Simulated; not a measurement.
How long does CCSD(T) take for SnSiHSF?

SnSiHSF (SMILES [F][Sn]1=[SiH][S]1) has 5 atoms, and is taken here as neutral and with spin multiplicity 1. A run at the CCSD(T)/def2-TZVP level (161 basis functions) took 49 s, on 2 threads of an Arm Neoverse V1. Every run below took under a minute.

Neighbour distances include: Sn–S 2.62 Å, Sn–Si 2.66 Å, Sn–F 2.07 Å, Si–S 2.11 Å. Single points, run with an electronic-structure code. Each run used 2 threads of an Arm Neoverse V1.

Method     Basis                    Energy (hartree)  Wall time  Notes
r²SCAN-D4  def2-SVP (81 functions)  −1002.17077       1.6 s      no search from other starts; core potential
HF         STO-3G (51 functions)    −6740.63841       0.48 s

No ratio is drawn from the two times, since the runs differ in settings.

Another geometry was used too. Neighbour distances include: Sn–S 2.71 Å, Sn–Si 2.77 Å, Sn–F 1.97 Å, Si–S 2.06 Å. Single point, computed with an electronic-structure code. Settings: def2-TZVP (161 functions); core potential. CCSD(T) (15 frozen orbitals) took 49 s on 2 threads of an Arm Neoverse V1. Result: energy −1000.84023 hartree, correlation energy −0.88426 hartree.

The CCSD(T)/def2-TZVP run was launched with:
    dft run input.yaml --threads 2 --pin off --max-ram 4350MiB --events-out events.jsonl --progress --plain --runs-dir runs

Each time is the wall time of a single run on a shared host, where other jobs can slow it. The times of the program are those of a development build of December 2026. Unless noted, its times include a search for a lower state from other starts. Results belong to these settings; their convergence is not shown here.
